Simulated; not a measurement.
# C2H10NSbSi: results and run times by method

C2H10NSbSi (SMILES C[SiH2][NH][SbH][CH3]) has 15 atoms, and is taken here as neutral and with spin multiplicity 1. A run at the CCSD(T)/def2-SVP level (136 basis functions) took 42 s, on 2 threads of an Arm Neoverse V2. Every run below took under a minute.

Neighbour distances include: Sb–N 2.05 Å, C–Sb 2.17 Å, Si–N 1.73 Å, Si–C 1.88 Å. Single points, computed with an electronic-structure code. Settings: core potential. Each one ran with 2 threads of an Arm Neoverse V2.

| Method | Basis | Energy (hartree) | Correlation energy (hartree) | HOMO–LUMO gap (eV) | Dipole (D) | Wall time | Notes |
| --- | --- | --- | --- | --- | --- | --- | --- |
| PBE0 | def2-SVPD (196 functions) | −666.27650 | – | 6.37 | 1.46 | 9.3 s | also forces |
| MP2 | def2-TZVPP (325 functions) | −665.35080 | −1.05481 | – | – | 14 s | 12 frozen orbitals |
| CCSD(T) | def2-SVP (136 functions) | −664.79871 | −0.77854 | – | – | 42 s | 12 frozen orbitals |

No ratio to PBE0/def2-SVPD is drawn for MP2/def2-TZVPP or CCSD(T)/def2-SVP, since the runs differ in settings.

Another geometry was used too. Neighbour distances include: Sb–N 2.04 Å, C–Sb 2.16 Å, Si–N 1.73 Å, Si–C 1.90 Å. Single point, computed with an electronic-structure code. Settings: def2-SVP (136 functions); no search from other starts; core potential. r²SCAN-D4 took 2.7 s on 2 threads of an Arm Neoverse V2. Result: energy −666.52219 hartree, HOMO–LUMO gap 4.41 eV.

The CCSD(T)/def2-SVP run was launched with `dft run input.yaml --threads 2 --pin off --max-ram 6090MiB --events-out events.jsonl --progress --plain --runs-dir runs`.

Each time is the wall time of a single run on a shared host, where other jobs can slow it. The times of the program are those of a development build of December 2026. Unless noted, its times include a search for a lower state from other starts. Results belong to these settings; their convergence is not shown here.
